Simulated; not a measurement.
# MgAlHCl: results and run times by method

MgAlHCl has 4 atoms, and is taken here as neutral and with spin multiplicity 2. A run at the CCSD(T)/def2-TZVPP level (130 basis functions) took 18 s, on 2 threads of an Intel Xeon 6975P-C (Granite Rapids). Every run below took under a minute.

Neighbour distances: Mg–Cl 2.19 Å, Mg–Al 2.83 Å, Al–H 1.89 Å, Mg–H 1.87 Å. Single points, run with an electronic-structure code. Settings: def2-TZVPP (130 functions); unrestricted. Hardware for each run: 2 threads of an Intel Xeon 6975P-C (Granite Rapids).

| Method | Energy (hartree) | Correlation energy (hartree) | Wall time | Notes |
| --- | --- | --- | --- | --- |
| PBE-D4 | −902.90367 | – | 2.2 s |  |
| r²SCAN-D4 | −903.26588 | – | 4.4 s |  |
| B3LYP-D4 | −903.41617 | – | 2.6 s |  |
| PBE0-D4 | −902.98135 | – | 2.8 s |  |
| ωB97M-V | −903.29301 | – | 8.0 s |  |
| CCSD(T) | −902.16109 | −0.49465 | 18 s | 11 frozen orbitals |

No ratio to PBE-D4 is drawn for the higher levels, because of different settings or searches for a lower state.

The CCSD(T) run was launched with `dft run in.yaml --threads 2 --pin off --events-out ev --progress --plain --max-ram 4352MiB`.

Each time is the wall time of a single run on a shared host, where other jobs can slow it. The program was a development build of December 2026, and later builds may differ in speed. Unless noted, its times include a search for a lower state from other starts. Results belong to these settings; their convergence is not shown here.
